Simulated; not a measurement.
# C2H7As: results and run times by method

C2H7As has 10 atoms, and is taken here with a charge of +1 and with spin multiplicity 2. A run at the r²SCAN-D4/def2-SVP level (95 basis functions) took 2.5 s, on 2 threads of an Intel Xeon Platinum 8259CL (Cascade Lake). Every run below took under ten seconds.

Neighbour distances: C–As 1.83 Å, As–H 1.50 Å, C–H 1.08 to 1.11 Å. No bond of normal length joins CH4 and CH3As, which come within 2.15 Å. Single points, run with an electronic-structure code. Settings: unrestricted. Each run used 2 threads of an Intel Xeon Platinum 8259CL (Cascade Lake).
- r²SCAN-D4 (def2-SVP, 95 functions; no search from other starts): 2.5 s; energy −2315.52011 hartree
- HF (STO-3G, 35 functions): 0.42 s; energy −2287.87282 hartree

No cost ratio is given, since the runs differ in settings. ⟨S²⟩ of the unrestricted determinant reaches 0.95, against 0.75 for a pure spin state.

The r²SCAN-D4/def2-SVP run was launched with `dft run input.yaml --threads 2 --pin off --max-ram 4350MiB --events-out events.jsonl --progress --plain --runs-dir runs`.

Each time is the wall time of a single run on a shared host, where other jobs can slow it. The times of the program are those of a development build of December 2026. Unless noted, its times include a search for a lower state from other starts. The results hold for the settings shown, and need not be converged.
